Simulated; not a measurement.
# C2H8OSSi: results and run times by method

C2H8OSSi (SMILES CO[SiH](C)S) has 13 atoms, and is taken here as neutral and with spin multiplicity 1. A run at the CCSD(T)/def2-TZVPP level (289 basis functions) finished in 15 s, on one NVIDIA H100 GPU and 2 threads of an AMD EPYC 7R13 (Zen 3). Every run below took under a minute.

Neighbour distances include: Si–S 2.15 Å, Si–O 1.64 Å, Si–C 1.85 Å, C–O 1.41 Å. Single points, computed with an electronic-structure code. Each run used one NVIDIA H100 GPU and 2 threads of an AMD EPYC 7R13 (Zen 3).

| Method | Basis | Energy (hartree) | Correlation energy (hartree) | HOMO–LUMO gap (eV) | Dipole (D) | Wall time | Notes |
| --- | --- | --- | --- | --- | --- | --- | --- |
| PBE-D4 | def2-TZVPP (289 functions) | −843.59025 | – | 5.71 | 1.06 | 9.0 s | also forces |
| r²SCAN-D4 | def2-TZVPP (289 functions) | −843.96434 | – | 6.38 | 1.13 | 12 s | also forces |
| PBE0-D4 | def2-TZVPP (289 functions) | −843.66860 | – | 7.87 | – | 8.0 s |  |
| ωB97M-V | def2-TZVPP (289 functions) | −843.98487 | – | 11.84 | 1.14 | 13 s | also forces |
| ωB97X-V | def2-TZVPP (289 functions) | −843.94965 | – | 12.30 | – | 8.5 s |  |
| B2PLYP | def2-TZVPP (289 functions) | −843.72735 | – | – | – | 11 s | 13 frozen orbitals |
| MP2 | def2-QZVPP (551 functions) | −842.87974 | −0.95847 | – | – | 16 s | 13 frozen orbitals |
| CCSD(T) | def2-TZVPP (289 functions) | −842.87867 | −0.98557 | – | – | 15 s | 13 frozen orbitals |

No ratio to PBE-D4/def2-TZVPP is drawn for the higher levels, because of different settings or a GPU on a shared host. A busy host probably lengthened these runs.

Another geometry was used too. Neighbour distances include: Si–S 2.13 Å, Si–O 1.64 Å, Si–C 1.86 Å, C–O 1.41 Å. Single points, run with an electronic-structure code. Settings: def2-TZVPP (289 functions). Each one ran with 4 threads of an Intel Xeon 6975P-C (Granite Rapids).

| Method | Energy (hartree) | Correlation energy (hartree) | HOMO–LUMO gap (eV) | Wall time | Notes |
| --- | --- | --- | --- | --- | --- |
| LDA | −840.25208 | – | 5.74 | 1.1 s |  |
| RPA@PBE | −843.32897 | −1.49946 | – | 3.9 s | 13 frozen orbitals |

With matching settings and hardware, RPA@PBE took about 3.7 times as long as LDA.

The CCSD(T)/def2-TZVPP run was launched with `dft run in.yaml --threads 2 --pin off --events-out ev --progress --plain --max-ram 32768MiB --backend cuda --devices 0, --max-vram 18GiB`.

Each time is the wall time of a single run on a shared host, where other jobs can slow it. Other jobs may have used the GPU too. The program was a development build of December 2026, and later builds may differ in speed. Unless noted, its times include a search for a lower state from other starts. Results belong to these settings; their convergence is not shown here.
